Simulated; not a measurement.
# The cost of calculations on Zn2Al46O72

The system is a supercell of composition Zn2Al46O72. A run at the HSE06 level (120 atoms, 1×1×1 shifted k mesh) finished in 96 s, on one NVIDIA H100 GPU and 4 threads of an AMD EPYC 7R13 (Zen 3). Every run below took under five minutes.

Cell: 120 atoms, edges of 9.548, 9.548 and 13.014 Å, angles of 90°, 90° and 120°, 8.56 Å³ per atom. Single points with forces, populations and analysis of states, computed with an electronic-structure code. Settings: a 1×1×1 shifted k mesh; spin-polarised; symmetry off. Each one ran with one NVIDIA H100 GPU and 4 threads of an AMD EPYC 7R13 (Zen 3).

| Method | Basis | Gap (eV) | Largest force (eV/Å) | Net moment (μB) | Wall time |
| --- | --- | --- | --- | --- | --- |
| LDA | PAW, 420 eV | 0.10 | 0.060 | 2.00 | 12 s |
| PBE | PAW, 420 eV | 0.12 | 0.129 | 2.00 | 14 s |
| r²SCAN | PAW, 500 eV | 0.21 | 0.176 | 2.00 | 20 s |
| HSE06 | PAW, 420 eV | 0.88 | 0.583 | 2.00 | 96 s |
| PBE0 | PAW, 420 eV | 1.60 | 0.620 | 2.00 | 1.8 min |

No ratio to PBE is drawn for r²SCAN, HSE06 or PBE0, because of different settings or searches for a lower state. The gap is 0.76 eV wider with HSE06 than with PBE.

The HSE06 run was launched with `dft run in.yaml --threads 4 --pin off --max-ram 42750MiB --runs-dir r --events-out ev --progress --plain --backend cuda --devices 0, --max-vram 37GiB`.

Times are wall-clock times, each measured once on a host shared with other jobs, which makes it rough. Other jobs may have used the GPU too. The times of the program are those of a development build of December 2026. With spin, its times can include a search for a lower state. Gaps lie between the cell's highest filled and lowest empty level on the k mesh. The 1×1×1 mesh is coarse, and a denser one would cost more. Results belong to these settings; their convergence is not shown here.
